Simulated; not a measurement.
# BaCu2Se2 at 5 levels of theory: results, times and hardware

The system is a crystal of composition BaCu2Se2. A run at the HSE06 level (5 atoms, 6×6×6 k mesh) finished in 2.8 min, on one NVIDIA H100 GPU and 2 threads of an AMD EPYC 7R13 (Zen 3). Every run below took under five minutes.

Cell: 5 atoms, space group I4/mmm, edges of 7.187 Å, angles of 147.4°, 147.4° and 46.8°, 21.50 Å³ per atom. Single points with forces, stress and bands on a path, computed with an electronic-structure code. Settings: no spin polarisation.
- PBE (plane waves to 420 eV with PAW; 10×10×10 mesh; also fields on a grid): 22 s on 2 threads of an AMD EPYC 7R13 (Zen 3); gap 0.45 eV, pressure 1.2 GPa, largest force 0.211 eV/Å
- r²SCAN (plane waves to 500 eV with PAW; 10×10×10 mesh; also fields on a grid): 36 s on 2 threads of an AMD EPYC 7R13 (Zen 3); gap 0.70 eV, pressure 0.0 GPa, largest force 0.002 eV/Å
- HSE06 (plane waves to 420 eV with PAW; 6×6×6 mesh): 2.8 min on one NVIDIA H100 GPU and 2 threads of an AMD EPYC 7R13 (Zen 3); gap 1.23 eV, pressure 1.0 GPa, largest force 0.225 eV/Å
- PBE0 (plane waves to 420 eV with PAW; 6×6×6 mesh; also fields on a grid): 3.2 min on one NVIDIA H100 GPU and 2 threads of an AMD EPYC 7R13 (Zen 3); gap 1.87 eV, pressure 1.0 GPa, largest force 0.225 eV/Å

No ratio to PBE is drawn for r²SCAN, HSE06 or PBE0, since the runs differ in hardware or settings.

Starting cell: 5 atoms, space group I4/mmm, edges of 7.194 Å, angles of 147.1°, 147.1° and 47.1°, 21.84 Å³ per atom. Relaxations of cell and atoms, run with an electronic-structure code. Settings: an 8×8×8 k mesh; no spin polarisation. Each one ran with 2 threads of an AMD EPYC 7R13 (Zen 3).
- PBEsol (plane waves to 420 eV with PAW): 43 s; relaxed volume 20.54 Å³/atom, gap 0.26 eV
- r²SCAN (plane waves to 500 eV with PAW): 72 s; relaxed volume 21.50 Å³/atom, gap 0.70 eV

No cost ratio is given, since the runs differ in settings.

The r²SCAN (relaxation) run was launched with `dft run input.yaml --threads 2 --pin off --max-ram 29491MiB --backend cpu --events-out ev --progress --plain --runs-dir out`.

Each time is the wall time of a single run on a shared host, where other jobs can slow it. Other jobs may have used the GPU too. The times of the program are those of a development build of December 2026. Gaps are read on the k mesh, which can miss the band edges. The results hold for the settings shown, and need not be converged.
